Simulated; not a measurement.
# BSbHO at 3 levels of theory: results, times and hardware

BSbHO has 4 atoms, and is taken here with a charge of −1 and with spin multiplicity 1. A run at the PBE0/def2-TZVPD level (142 basis functions) took 8.7 s, on 1 thread of an Arm Neoverse V2.

Neighbour distances: B–Sb 2.19 Å, B–O 1.26 Å, B–H 1.20 Å. Single points, computed with an electronic-structure code. Hardware for each run: 1 thread of an Arm Neoverse V2.

| Method | Basis | Energy (hartree) | Wall time | Notes |
| --- | --- | --- | --- | --- |
| r²SCAN-D4 | def2-SVPD (83 functions) | −340.92858 | 1.9 s | no search from other starts; core potential |
| HF | STO-3G (38 functions) | −6349.98411 | 0.52 s |  |

No cost ratio is given, since the runs differ in settings.

Another geometry was used too. Neighbour distances: B–Sb 2.46 Å, B–O 1.26 Å, B–H 1.23 Å. Single point, run with an electronic-structure code. Settings: def2-TZVPD (142 functions); core potential. PBE0 took 8.7 s on 1 thread of an Arm Neoverse V2. Result: energy −340.88368 hartree.

The PBE0/def2-TZVPD run was launched with `dft run input.yaml --threads 1 --pin off --max-ram 2610MiB --events-out events.jsonl --progress --plain --runs-dir runs`.

Each time is the wall time of a single run on a host shared with other jobs, which makes it rough. The times of the program are those of a development build of December 2026. Unless noted, its times include a search for a lower state from other starts. Results belong to these settings; their convergence is not shown here.
